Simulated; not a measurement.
# CH5Cl2Si2 at 2 levels of theory: results, times and hardware

CH5Cl2Si2 (SMILES [SiH3]C[Si+](Cl)Cl) has 10 atoms, and is taken here with a charge of +1 and with spin multiplicity 1. A run at the r²SCAN-D4/def2-SVP level (111 basis functions) took 1.1 s, on 2 threads of an Intel Xeon 6975P-C (Granite Rapids).

Neighbour distances: Si–Cl 1.96 Å, Si–C 1.85 to 1.99 Å, Si–H 1.46 Å, C–H 1.09 Å. Single points, computed with an electronic-structure code. Each one ran with 2 threads of an Intel Xeon 6975P-C (Granite Rapids).

| Method | Basis | Energy (hartree) | HOMO–LUMO gap (eV) | Wall time | Notes |
| --- | --- | --- | --- | --- | --- |
| r²SCAN-D4 | def2-SVP (111 functions) | −1539.66418 | 4.85 | 1.1 s | no search from other starts |
| HF | STO-3G (46 functions) | −1520.56845 | – | 0.16 s |  |

No cost ratio is given, since the runs differ in settings.

The r²SCAN-D4/def2-SVP run was launched with `dft run input.yaml --threads 2 --pin off --max-ram 4350MiB --events-out events.jsonl --progress --plain --runs-dir runs`.

Each time is the wall time of a single run on a shared host, where other jobs can slow it. The program was a development build of December 2026, and later builds may differ in speed. Unless noted, its times include a search for a lower state from other starts. The results hold for the settings shown, and need not be converged.
